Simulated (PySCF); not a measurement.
How long does PBE0 take for BSiNH7O?

BSiNH7O (SMILES N[BH2-]O[SiH3]) has 11 atoms, and is taken here with a charge of −1 and with spin multiplicity 1. An NMR calculation at the PBE0/pcSseg-1 level (110 basis functions) took 11 s in PySCF, on 1 thread of an Arm Neoverse V1.

Neighbour distances include: Si–O 1.56 Å, B–O 1.49 Å, B–N 1.55 Å, Si–H 1.48 to 1.49 Å. NMR calculations with field gradients, computed with PySCF 2.14.0 (with in-house routines). Settings: density fitting. Hardware for each run: 1 thread of an Arm Neoverse V1.

Method  Basis                     Mean H shielding (ppm)  HOMO–LUMO gap (eV)  Wall time  Notes
KT2     MINI (31 functions)       29.59                   5.72                2.5 s      continuum solvent, acetonitrile
PBE0    pcSseg-1 (110 functions)  28.90                   6.11                11 s       also fields on a grid

No cost ratio is given, since the runs differ in settings.

Times are wall-clock times, each measured once on a shared host, where other jobs can slow it. The results hold for the settings shown, and need not be converged.
